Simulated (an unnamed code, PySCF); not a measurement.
The cost of calculations on C2H9NSi

C2H9NSi has 13 atoms, and is taken here as neutral and with spin multiplicity 1. A run at the CCSD(T)/def2-TZVPP level (261 basis functions) needed 3.2 min in the unnamed code, on 4 threads of an Intel Xeon at 2.6 GHz, building on an earlier run.

Neighbour distances include: Si–N 1.73 Å, Si–C 1.87 Å, C–N 1.44 Å, Si–H 1.50 to 1.51 Å. Single points, computed with the unnamed code. Settings: no search from other starts. Hardware for each run: 4 threads of an Intel Xeon at 2.6 GHz.

Method     Basis                       Energy (hartree)  Correlation energy (hartree)  HOMO–LUMO gap (eV)  Wall time  Notes
PBE-D4     6-31G* (78 functions)       −426.12863        –                             –                   0.55 s     density fitting; scalar-relativistic
revPBE-D4  def2-TZVP (184 functions)   −425.87657        –                             5.34                1.3 s      started from an earlier run
B97M-V     def2-TZVP (184 functions)   −425.87158        –                             5.86                4.5 s      started from an earlier run
r²SCAN-D4  def2-TZVP (184 functions)   −425.84587        –                             6.06                1.8 s      started from an earlier run
HF         6-31G (58 functions)        −424.24963        –                             14.27               0.30 s
B3LYP-D4   def2-TZVP (184 functions)   −426.00206        –                             6.98                1.4 s      started from an earlier run
HSE06-D4   def2-TZVP (184 functions)   −425.65777        –                             6.69                1.6 s      started from an earlier run
PBE0-D4    def2-TZVP (184 functions)   −425.67333        –                             7.46                1.6 s      started from an earlier run
PBE-QIDH   def2-TZVP (184 functions)   −425.55620        –                             –                   2.9 s      8 frozen orbitals; started from an earlier run
MP2        def2-TZVP (184 functions)   −425.11777        −0.67308                      –                   1.6 s      8 frozen orbitals; started from an earlier run
RPA@PBE    def2-TZVP (184 functions)   −425.55684        −1.15709                      –                   2.7 s      8 frozen orbitals; started from an earlier run
CCSD(T)    def2-TZVPP (261 functions)  −425.22704        −0.77890                      –                   3.2 min    8 frozen orbitals; started from an earlier run

No ratio to PBE-D4/6-31G* is drawn for the higher levels, since the runs differ in settings.

Another geometry was used too. Neighbour distances include: Si–N 1.74 Å, Si–C 1.87 Å, C–N 1.44 Å, Si–H 1.50 to 1.51 Å. NMR calculations, run with PySCF 2.14.0 (with in-house routines). Settings: pcSseg-2 (277 functions); density fitting. Each run used 1 thread of an Arm Neoverse V2.

Method  Mean C shielding (ppm)  Mean H shielding (ppm)  HOMO–LUMO gap (eV)
PBE     166.0                   29.10                   5.06
B3LYP   165.7                   29.39                   6.64

The CCSD(T)/def2-TZVPP run was launched with:
    dft run in.yaml --threads 4 --pin off --events-out ev --progress --plain --max-ram 3916MiB

Each time is the wall time of a single run on a host shared with other jobs, which makes it rough. The unnamed code was a development build of December 2026, and later builds may differ in speed. The results hold for the settings shown, and need not be converged.
